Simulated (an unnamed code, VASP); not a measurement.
# Timings for ZrCdO3: PBE, HSE06 and more

The system is a crystal of composition ZrCdO3. A run at the HSE06 level (5 atoms, 4×4×4 k mesh) finished in 11 s in the unnamed code, on 4 threads of an Arm Neoverse V2.

Cell: 5 atoms, space group Pm-3m, edges of 4.100 Å, angles of 90°, 13.79 Å³ per atom. Single points with forces and stress, run with the unnamed code. Settings: no spin polarisation.

| Method | Basis | k mesh | Gap (eV) | Pressure (GPa) | Wall time | Hardware | Notes |
| --- | --- | --- | --- | --- | --- | --- | --- |
| PBE | PAW, 420 eV | 4×4×4 | none | 3.9 | 0.63 s | 4 threads, Arm Neoverse V2 | also fields on a grid |
| r²SCAN | PAW, 500 eV | 6×6×6 | none | 0.0 | 3.3 s | 2 threads, Arm Neoverse V1 |  |
| HSE06 | PAW, 420 eV | 4×4×4 | 0.60 | −1.3 | 11 s | 4 threads, Arm Neoverse V2 |  |
| PBE0 | PAW, 420 eV | 4×4×4 | 1.29 | −1.4 | 62 s | 1 × NVIDIA H100 + 2 threads, AMD EPYC 7R13 (Zen 3) | also bands on a path |

No ratio to PBE is drawn for r²SCAN, HSE06 or PBE0, since the runs differ in hardware or settings. HSE06 gives a gap of 0.60 eV where PBE gives none. A busy host probably lengthened the run of PBE0.

The cell is the same as above. Single points, run with VASP 6.6.1. Settings: no spin polarisation.

| Method | Basis | k mesh | Gap (eV) | Pressure (GPa) | Hardware |
| --- | --- | --- | --- | --- | --- |
| PBE | PAW (Cd, O, Zr_sv), 600 eV | 6×6×6 | none | 4.0 | 1 MPI rank, Intel Xeon Platinum 8488C (Sapphire Rapids) |
| r²SCAN | PAW (Cd, O, Zr_sv), 660 eV | 6×6×6 | none | 0.2 | 1 MPI rank, Intel Xeon Platinum 8488C (Sapphire Rapids) |
| HSE06 | PAW (Cd, O, Zr_sv), 520 eV | 4×4×4 | 0.59 | −0.8 | 1 MPI rank, Intel Xeon 6975P-C (Granite Rapids) |

Starting cell: 5 atoms, space group Pm-3m, edges of 4.133 Å, angles of 90°, 14.12 Å³ per atom. Relaxations of cell and atoms, computed with the unnamed code. Settings: a 6×6×6 k mesh; no spin polarisation. Each run used 2 threads of an AMD EPYC 7R13 (Zen 3).

| Method | Basis | Relaxed volume (Å³/atom) | Gap (eV) | Wall time |
| --- | --- | --- | --- | --- |
| PBEsol | PAW, 420 eV | 13.68 | none | 7.7 s |
| r²SCAN | PAW, 500 eV | 13.79 | none | 11 s |

No cost ratio is given, since the runs differ in settings.

The HSE06 (unnamed code) run was launched with `dft run input.yaml --threads 4 --pin off --max-ram 4608MiB --backend cpu --events-out ev --progress --plain --runs-dir out`.

Each time is the wall time of a single run on a shared host, where other jobs can slow it. Other jobs may have used the GPU too. The unnamed code was a development build of December 2026, and later builds may differ in speed. Gaps are read on the k mesh, which can miss the band edges. Results belong to these settings; their convergence is not shown here.
